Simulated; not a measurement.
# C2H11Ge2N: results and run times by method

C2H11Ge2N (SMILES C[CH2][GeH2][NH][GeH3]) has 16 atoms, and is taken here as neutral and with spin multiplicity 1. A run at the CCSD(T)/def2-SVP level (161 basis functions) finished in 68 s, on 4 threads of an Arm Neoverse V1.

Neighbour distances include: Ge–N 1.84 to 1.85 Å, Ge–C 1.98 Å, C–C 1.53 Å, Ge–H 1.54 to 1.55 Å. Single points, computed with an electronic-structure code. Each one ran with 4 threads of an Arm Neoverse V1.

| Method | Basis | Energy (hartree) | Correlation energy (hartree) | Wall time | Notes |
| --- | --- | --- | --- | --- | --- |
| MP2 | def2-TZVPP (343 functions) | −4288.48941 | −1.09692 | 13 s | 21 frozen orbitals |
| CCSD(T) | def2-SVP (161 functions) | −4287.72317 | −1.01338 | 68 s | 21 frozen orbitals |

No ratio is drawn from the two times, since the runs differ in settings.

Another geometry was used too. Neighbour distances include: Ge–N 1.81 to 1.83 Å, Ge–C 1.99 Å, C–C 1.52 Å, Ge–H 1.49 to 1.51 Å. Single point, computed with an electronic-structure code. Settings: def2-SVP (161 functions); no search from other starts. r²SCAN-D4 took 2.9 s on 4 threads of an Arm Neoverse V1. Result: energy −4290.87618 hartree.

The CCSD(T)/def2-SVP run was launched with `dft run input.yaml --threads 4 --pin off --max-ram 7830MiB --events-out events.jsonl --progress --plain --runs-dir runs`.

Times are wall-clock times, each measured once on a host shared with other jobs, which makes it rough. The program was a development build of December 2026, and later builds may differ in speed. Unless noted, its times include a search for a lower state from other starts. The results hold for the settings shown, and need not be converged.
